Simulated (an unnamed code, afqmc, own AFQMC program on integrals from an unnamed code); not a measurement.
# ZrH2Se2F at 8 levels of theory: results, times and hardware

ZrH2Se2F has 6 atoms, and is taken here as neutral and with spin multiplicity 2. A run at the CCSD(T)/def2-QZVPP level (376 basis functions) finished in 83 s in the unnamed code, on one NVIDIA H100 GPU and 1 thread of an AMD EPYC 7R13 (Zen 3).

Neighbour distances: Zr–Se 2.57 Å, Zr–F 1.89 Å, Se–H 1.48 Å. Single points, computed with the unnamed code. Settings: unrestricted; core potential. Each one ran with one NVIDIA H100 GPU and 1 thread of an AMD EPYC 7R13 (Zen 3).

| Method | Basis | Energy (hartree) | Correlation energy (hartree) | Wall time | Notes |
| --- | --- | --- | --- | --- | --- |
| PBE | def2-TZVP (179 functions) | −4950.60030 | – | 6.5 s |  |
| r²SCAN | def2-TZVP (179 functions) | −4951.36777 | – | 7.0 s |  |
| B3LYP | def2-TZVP (179 functions) | −4951.49149 | – | 10 s |  |
| PBE0 | def2-TZVP (179 functions) | −4950.72616 | – | 9.5 s |  |
| ωB97M-V | def2-TZVP (179 functions) | −4951.01717 | – | 24 s |  |
| B2PLYP | def2-TZVP (179 functions) | −4950.35722 | – | 10 s | 33 frozen orbitals |
| CCSD(T) | def2-TZVPP (211 functions) | −4947.76586 | −0.72063 | 25 s | 33 frozen orbitals |
| CCSD(T) | def2-QZVPP (376 functions) | −4947.92326 | −0.77545 | 83 s | 33 frozen orbitals |

No ratio to PBE/def2-TZVP is drawn for the higher levels, because of different settings or searches for a lower state.

The geometry is the same as above. Single point, computed with afqmc (an in-house AFQMC program). Settings: def2-SVP (119 functions); unrestricted; 25 correlated electrons; integrals made beforehand. AFQMC/CISD (phaseless, with the CISD trial state; statistical error 0.52 millihartree) result: energy −4946.86607 hartree.

The CCSD(T)/def2-QZVPP run was launched with `dft run in.yaml --threads 1 --pin off --events-out ev --progress --plain --max-ram 15360MiB --backend cuda --devices 0, --max-vram 18GiB`.

Times are wall-clock times, each measured once on a host shared with other jobs, which makes it rough. Other jobs may have used the GPU too. The times of the unnamed code are those of a development build of December 2026. Unless noted, its times include a search for a lower state from other starts. The results hold for the settings shown, and need not be converged.
